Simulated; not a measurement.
# SnH4O2Cl4: results and run times by method

SnH4O2Cl4 has 11 atoms, and is taken here with a charge of −1 and with spin multiplicity 2. A run at the PBE0-D4/def2-SVP level (146 basis functions) finished in 4.4 s, on 4 threads of an AMD EPYC 7B13 (Zen 3). Every run below took under ten seconds.

Neighbour distances: Sn–Cl 2.36 to 2.39 Å, Sn–O 2.33 to 2.34 Å, O–H 0.97 Å. Single points, run with an electronic-structure code. Settings: def2-SVP (146 functions); unrestricted; no search from other starts; core potential. Each one ran with 4 threads of an AMD EPYC 7B13 (Zen 3).
- PBE-D4 (started from an earlier run): 2.7 s; energy −2206.57125 hartree
- HF (started from an earlier run): 2.6 s; energy −2202.88472 hartree
- PBE0-D4: 4.4 s; energy −2206.73927 hartree

No ratio to PBE-D4 is drawn for PBE0-D4, since the runs differ in settings. The highest filled level lies above zero in at least one run, where the extra charge is then held only by the finite basis.

The PBE0-D4 run was launched with `dft run in.yaml --threads 4 --pin off --events-out ev --progress --plain --max-ram 4787MiB`.

Times are wall-clock times, each measured once on a host shared with other jobs, which makes it rough. The program was a development build of December 2026, and later builds may differ in speed. Results belong to these settings; their convergence is not shown here.
